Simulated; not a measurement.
# The cost of calculations on MoO3

MoO3 has 4 atoms, and is taken here with a charge of +1 and with spin multiplicity 4, which need not be its ground state. A run at the CCSD(T)/def2-TZVPP level (149 basis functions) needed 2.5 min, on 4 threads of an Arm Neoverse V2, building on an earlier run. Every run below took under five minutes.

Neighbour distances: Mo–O 1.65 to 1.84 Å. Single points, run with an electronic-structure code. Settings: unrestricted; no search from other starts; core potential; started from an earlier run. Each one ran with 4 threads of an Arm Neoverse V2.

| Method | Basis | Energy (hartree) | Correlation energy (hartree) | Wall time | Notes |
| --- | --- | --- | --- | --- | --- |
| PBE-D4 | def2-TZVP (133 functions) | −293.39651 | – | 1.6 s |  |
| r²SCAN-D4 | def2-TZVP (133 functions) | −293.51452 | – | 7.0 s |  |
| HF | def2-TZVP (133 functions) | −291.82257 | – | 1.8 s |  |
| BHLYP-D4 | def2-TZVP (133 functions) | −293.31421 | – | 4.9 s |  |
| PBE0-D4 | def2-TZVP (133 functions) | −293.30799 | – | 4.1 s |  |
| r²SCAN0-D4 | def2-TZVP (133 functions) | −293.39328 | – | 8.0 s |  |
| B2PLYP | def2-TZVP (133 functions) | −293.32259 | – | 3.9 s | 3 frozen orbitals |
| MP2 | def2-TZVP (133 functions) | −292.83793 | −1.01535 | 1.6 s | 3 frozen orbitals |
| RPA@PBE | def2-TZVP (133 functions) | −293.32332 | −1.63794 | 2.4 s | 3 frozen orbitals |
| CCSD(T) | def2-TZVPP (149 functions) | −293.01063 | −1.17779 | 2.5 min | 3 frozen orbitals |

No ratio to PBE-D4/def2-TZVP is drawn for the higher levels, because of different settings or a start from an earlier run. ⟨S²⟩ of the unrestricted determinant reaches 4.18, against 3.75 for a pure spin state. The T1 diagnostic reaches 0.071, so coupled cluster is less dependable here than usual.

The CCSD(T)/def2-TZVPP run was launched with `dft run in.yaml --threads 4 --pin off --events-out ev --progress --plain --max-ram 3916MiB`.

Times are wall-clock times, each measured once on a shared host, where other jobs can slow it. The program was a development build of December 2026, and later builds may differ in speed. The results hold for the settings shown, and need not be converged.
